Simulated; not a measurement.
# Timings for CdIn3: PBE and r²SCAN

The system is a crystal of composition CdIn3. A relaxation of cell and atoms at the r²SCAN level (8 atoms, 6×6×6 k mesh) finished in 1.9 min, on 1 thread of an Arm Neoverse V2. Every run below took under five minutes.

Starting cell: 8 atoms, space group Pm-3n, edges of 5.935 Å, angles of 90°, 26.14 Å³ per atom. Relaxations of cell and atoms, run with an electronic-structure code. Settings: a 6×6×6 k mesh; no spin polarisation.

| Method | Basis | Relaxed volume (Å³/atom) | Gap (eV) | Wall time | Hardware |
| --- | --- | --- | --- | --- | --- |
| PBE | PAW, 420 eV | 27.15 | none | 70 s | 1 thread, Arm Neoverse V1 |
| r²SCAN | PAW, 500 eV | 25.85 | none | 1.9 min | 1 thread, Arm Neoverse V2 |

No ratio is drawn from the two times, since the runs differ in hardware and settings.

The r²SCAN run was launched with `dft run input.yaml --threads 1 --pin off --max-ram 2560MiB --backend cpu --events-out ev --progress --plain --runs-dir out`.

Each time is the wall time of a single run on a shared host, where other jobs can slow it. The program was a development build of December 2026, and later builds may differ in speed. The results hold for the settings shown, and need not be converged.
